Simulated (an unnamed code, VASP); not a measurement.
# The cost of calculations on Tl2GeSe4

The system is a crystal of composition Tl2GeSe4. A relaxation of cell and atoms at the r²SCAN+rVV10 level (7 atoms, 4×4×6 k mesh) needed 78 s in the unnamed code, on 4 threads of an Arm Neoverse V1.

Starting cell: 7 atoms, space group P4/mmm, edges of 6.964, 6.964 and 3.895 Å, angles of 90°, 26.98 Å³ per atom. Relaxation of cell and atoms, run with the unnamed code. Further output: fields on a grid. Settings: plane waves to 500 eV with PAW; a 4×4×6 k mesh; no spin polarisation. r²SCAN+rVV10 took 78 s on 4 threads of an Arm Neoverse V1. Result: relaxed volume 27.90 Å³/atom, no gap.

The cell is the same as at the start above. Single point with forces and stress, computed with VASP 6.6.1. Settings: plane waves to 520 eV with PAW (Ge_d, Se, Tl_d); a 4×4×6 k mesh; no spin polarisation; PBEsol. Result: no gap, pressure 0.1 GPa, largest force 0.010 eV/Å.

The r²SCAN+rVV10 run was launched with `dft run input.yaml --threads 4 --pin off --max-ram 4608MiB --backend cpu --events-out ev --progress --plain --runs-dir out`.

Each time is the wall time of a single run on a shared host, where other jobs can slow it. The times of the unnamed code are those of a development build of December 2026. The results hold for the settings shown, and need not be converged.
